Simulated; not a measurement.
# What PBE and CCSD(T) cost for Mg2H2O

Mg2H2O has 5 atoms, and is taken here as neutral and with spin multiplicity 1. A run at the CCSD(T)/def2-TZVPP level (123 basis functions) took 14 s, on 2 threads of an Arm Neoverse V2. Every run below took under a minute.

Neighbour distances: Mg–O 2.36 Å, O–H 0.96 Å. No bond of normal length joins MgH2O and Mg, which come within 3.56 Å. Single points, run with an electronic-structure code. Settings: def2-TZVPP (123 functions). Each one ran with 2 threads of an Arm Neoverse V2.

| Method | Energy (hartree) | Correlation energy (hartree) | HOMO–LUMO gap (eV) | Wall time | Notes |
| --- | --- | --- | --- | --- | --- |
| PBE-D4 | −476.28341 | – | – | 2.1 s |  |
| r²SCAN-D4 | −476.50272 | – | – | 1.7 s |  |
| B3LYP-D4 | −476.66111 | – | – | 1.1 s |  |
| PBE0-D4 | −476.31642 | – | 3.07 | 1.0 s |  |
| ωB97M-V | −476.55739 | – | – | 4.6 s |  |
| CCSD(T) | −475.95796 | −0.68934 | – | 14 s | 3 frozen orbitals |

On like hardware and at like settings, ωB97M-V took about 2.7 times as long as r²SCAN-D4, and CCSD(T) about 8.2 times.

The CCSD(T) run was launched with `dft run in.yaml --threads 2 --pin off --events-out ev --progress --plain --max-ram 4352MiB`.

Each time is the wall time of a single run on a host shared with other jobs, which makes it rough. The times of the program are those of a development build of December 2026. Unless noted, its times include a search for a lower state from other starts. Results belong to these settings; their convergence is not shown here.
